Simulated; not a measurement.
What HF and r²SCAN cost for CH3FNO

CH3FNO (SMILES O[NH+]=CF) has 7 atoms, and is taken here with a charge of +1 and with spin multiplicity 1. A run at the r²SCAN-D4/def2-SVP level (71 basis functions) took 1.5 s, on 1 thread of an Arm Neoverse V1. Every run below took under ten seconds.

Neighbour distances include: C–F 1.28 Å, N–O 1.34 Å, C–N 1.28 Å, O–H 0.98 Å. Single points, computed with an electronic-structure code. Each run used 1 thread of an Arm Neoverse V1.

Method     Basis                    Energy (hartree)  Wall time  Notes
r²SCAN-D4  def2-SVP (71 functions)  −269.02315        1.5 s      no search from other starts
HF         STO-3G (23 functions)    −264.47858        0.12 s

No ratio is drawn from the two times, since the runs differ in settings.

The r²SCAN-D4/def2-SVP run was launched with:
    dft run input.yaml --threads 1 --pin off --max-ram 2610MiB --events-out events.jsonl --progress --plain --runs-dir runs

Times are wall-clock times, each measured once on a shared host, where other jobs can slow it. The program was a development build of December 2026, and later builds may differ in speed. Unless noted, its times include a search for a lower state from other starts. The results hold for the settings shown, and need not be converged.
